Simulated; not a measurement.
# CH8GaSbSi: results and run times by method

CH8GaSbSi (SMILES [CH2]1[SiH2][GaH2-][SbH2+]1) has 12 atoms, and is taken here as neutral and with spin multiplicity 1. A run at the r²SCAN-D4/def2-SVP level (130 basis functions) took 2.5 s, on 2 threads of an Intel Xeon Platinum 8259CL (Cascade Lake).

Neighbour distances include: Ga–Sb 3.01 Å, C–Sb 2.17 Å, Ga–Si 2.40 Å, Si–C 1.93 Å. Single points, run with an electronic-structure code. Each one ran with 2 threads of an Intel Xeon Platinum 8259CL (Cascade Lake).

| Method | Basis | Energy (hartree) | Wall time | Notes |
| --- | --- | --- | --- | --- |
| r²SCAN-D4 | def2-SVP (130 functions) | −2497.13070 | 2.5 s | no search from other starts; core potential |
| HF | STO-3G (67 functions) | −8479.90069 | 1.3 s |  |

No cost ratio is given, since the runs differ in settings.

The r²SCAN-D4/def2-SVP run was launched with `dft run input.yaml --threads 2 --pin off --max-ram 4350MiB --events-out events.jsonl --progress --plain --runs-dir runs`.

Times are wall-clock times, each measured once on a shared host, where other jobs can slow it. The times of the program are those of a development build of December 2026. Unless noted, its times include a search for a lower state from other starts. The results hold for the settings shown, and need not be converged.
